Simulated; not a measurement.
# What ωB97X and CCSDT(Q) cost for C2H2BrF3

C2H2BrF3 (SMILES FC(F)(F)CBr) has 8 atoms, and is taken here as neutral and with spin multiplicity 3, which need not be its ground state. A run at the CCSDT(Q)/STO-3G level (45 basis functions) took 79 s, on 1 thread of an Intel Xeon Platinum 8375C (Ice Lake).

Neighbour distances: C–Br 1.92 Å, C–F 1.33 to 1.34 Å, C–C 1.51 Å, C–H 1.09 Å. Single points, computed with an electronic-structure code. Settings: unrestricted. Each run used 1 thread of an Intel Xeon Platinum 8375C (Ice Lake).

| Method | Basis | Energy (hartree) | Correlation energy (hartree) | Wall time | Notes |
| --- | --- | --- | --- | --- | --- |
| ωB97X | def2-SVP (112 functions) | −2950.24186 | – | 62 s | density fitting |
| MP2 | STO-3G (45 functions) | −2914.64686 | −0.13111 | 9.3 s | 14 frozen orbitals |
| CCSD | STO-3G (45 functions) | −2914.68467 | −0.16892 | 6.6 s | 14 frozen orbitals |
| CCSD(T) | STO-3G (45 functions) | −2914.68890 | −0.17315 | 9.0 s | 14 frozen orbitals |
| CCSDT | STO-3G (45 functions) | −2914.68991 | −0.17413 | 32 s | 14 frozen orbitals |
| CCSDT(Q) | STO-3G (45 functions) | −2914.68997 | −0.17419 | 79 s | 14 frozen orbitals |

No ratio to ωB97X/def2-SVP is drawn for the higher levels, since the runs differ in settings. MP2/STO-3G gives 76 % of the correlation energy of CCSD(T)/STO-3G.

The CCSDT(Q)/STO-3G run was launched with `dft run job.yaml --threads 1 --pin off --max-ram 3480MiB --events-out events.jsonl --progress --plain --runs-dir runs`.

Each time is the wall time of a single run on a shared host, where other jobs can slow it. The program was a development build of December 2026, and later builds may differ in speed. Unless noted, its times include a search for a lower state from other starts. Results belong to these settings; their convergence is not shown here.
